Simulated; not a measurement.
# GeSi2H2O at 2 levels of theory: results, times and hardware

GeSi2H2O (SMILES [O]1[SiH]=[Si]=[GeH]1) has 6 atoms, and is taken here as neutral and with spin multiplicity 1. A run at the r²SCAN-D4/def2-SVP level (92 basis functions) finished in 2.4 s, on 2 threads of an Intel Xeon Platinum 8259CL (Cascade Lake).

Neighbour distances include: Ge–Si 2.58 Å, Ge–O 1.99 Å, Si–Si 2.28 Å, Si–O 1.59 Å. Single points, computed with an electronic-structure code. Hardware for each run: 2 threads of an Intel Xeon Platinum 8259CL (Cascade Lake).

| Method | Basis | Energy (hartree) | HOMO–LUMO gap (eV) | Wall time | Notes |
| --- | --- | --- | --- | --- | --- |
| r²SCAN-D4 | def2-SVP (92 functions) | −2731.74159 | 0.75 | 2.4 s | no search from other starts |
| HF | STO-3G (43 functions) | −2697.79273 | – | 0.54 s |  |

No ratio is drawn from the two times, since the runs differ in settings.

The r²SCAN-D4/def2-SVP run was launched with `dft run input.yaml --threads 2 --pin off --max-ram 4350MiB --events-out events.jsonl --progress --plain --runs-dir runs`.

Each time is the wall time of a single run on a host shared with other jobs, which makes it rough. The times of the program are those of a development build of December 2026. Unless noted, its times include a search for a lower state from other starts. Results belong to these settings; their convergence is not shown here.
